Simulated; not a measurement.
# Timings for C6H12S: r²SCAN, CCSD(T) and more

C6H12S (SMILES CC1CCCC1S) has 19 atoms, and is taken here as neutral and with spin multiplicity 1. A run at the CCSD(T)/def2-SVP level (162 basis functions) finished in 2.1 min, on 2 threads of an Arm Neoverse V1.

Neighbour distances: C–S 1.84 Å, C–C 1.52 to 1.55 Å, S–H 1.35 Å, C–H 1.10 to 1.11 Å. Single points, computed with an electronic-structure code. Hardware for each run: 2 threads of an Arm Neoverse V1.
- MP2 (def2-TZVPP, 396 functions; 11 frozen orbitals): 31 s; energy −633.03914 hartree, correlation energy −1.21639 hartree
- CCSD(T) (def2-SVP, 162 functions; 11 frozen orbitals): 2.1 min; energy −632.54139 hartree, correlation energy −1.10757 hartree

No ratio is drawn from the two times, since the runs differ in settings.

Another geometry was used too. Neighbour distances: C–S 1.83 Å, C–C 1.52 to 1.54 Å, S–H 1.33 Å, C–H 1.09 to 1.10 Å. Single point, run with an electronic-structure code. Settings: def2-SVP (162 functions); no search from other starts. r²SCAN-D4 took 6.3 s on 2 threads of an Arm Neoverse V1. Result: energy −633.59063 hartree, HOMO–LUMO gap 5.85 eV.

The CCSD(T)/def2-SVP run was launched with `dft run input.yaml --threads 2 --pin off --max-ram 5220MiB --events-out events.jsonl --progress --plain --runs-dir runs`.

Each time is the wall time of a single run on a host shared with other jobs, which makes it rough. The times of the program are those of a development build of December 2026. Unless noted, its times include a search for a lower state from other starts. Results belong to these settings; their convergence is not shown here.
